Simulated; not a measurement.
# The cost of calculations on Tl7Te

The system is a crystal of composition Tl7Te. A run at the r²SCAN level (8 atoms, 6×6×6 k mesh) finished in 95 s, on 1 thread of an AMD EPYC 9R14 (Zen 4). Every run below took under five minutes.

Cell: 8 atoms, space group Fm-3m, edges of 7.129 Å, angles of 60°, 32.02 Å³ per atom. Single points with forces, stress, bands on a path, DOS, Bader charges, populations and fields on a grid, computed with an electronic-structure code. Settings: a 6×6×6 k mesh; no spin polarisation. Each run used 1 thread of an AMD EPYC 9R14 (Zen 4).

| Method | Basis | Gap (eV) | Pressure (GPa) | Wall time |
| --- | --- | --- | --- | --- |
| PBE | PAW, 420 eV | none | 0.0 | 69 s |
| r²SCAN | PAW, 500 eV | none | −0.9 | 95 s |

No cost ratio is given, since the runs differ in settings.

The r²SCAN run was launched with `dft run input.yaml --threads 1 --pin off --max-ram 2560MiB --backend cpu --events-out ev --progress --plain --runs-dir out`.

Times are wall-clock times, each measured once on a host shared with other jobs, which makes it rough. The times of the program are those of a development build of December 2026. The results hold for the settings shown, and need not be converged.
